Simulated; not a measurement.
# C5H7NO at 3 levels of theory: results, times and hardware

C5H7NO (SMILES N=C(O)C1C=CC1) has 14 atoms, and is taken here as neutral and with spin multiplicity 1. A run at the CCSD(T)/def2-SVP level (133 basis functions) needed 50 s, on 2 threads of an Arm Neoverse V1. Every run below took under a minute.

Neighbour distances include: C–O 1.35 Å, C–N 1.27 Å, C–C 1.35 to 1.58 Å, O–H 0.97 Å. Single points, run with an electronic-structure code. Each run used 2 threads of an Arm Neoverse V1.

| Method | Basis | Energy (hartree) | Correlation energy (hartree) | Wall time | Notes |
| --- | --- | --- | --- | --- | --- |
| MP2 | def2-TZVPP (315 functions) | −324.03559 | −1.24429 | 20 s | 7 frozen orbitals |
| CCSD(T) | def2-SVP (133 functions) | −323.52284 | −1.10172 | 50 s | 7 frozen orbitals |

No cost ratio is given, since the runs differ in settings.

Another geometry was used too. Neighbour distances include: C–O 1.34 Å, C–N 1.26 Å, C–C 1.33 to 1.55 Å, O–H 0.97 Å. Single point, run with an electronic-structure code. Settings: def2-SVP (133 functions); no search from other starts. r²SCAN-D4 took 3.6 s on 2 threads of an Arm Neoverse V1. Result: energy −324.23062 hartree, HOMO–LUMO gap 5.60 eV.

The CCSD(T)/def2-SVP run was launched with `dft run input.yaml --threads 2 --pin off --max-ram 5220MiB --events-out events.jsonl --progress --plain --runs-dir runs`.

Each time is the wall time of a single run on a shared host, where other jobs can slow it. The times of the program are those of a development build of December 2026. Unless noted, its times include a search for a lower state from other starts. Results belong to these settings; their convergence is not shown here.
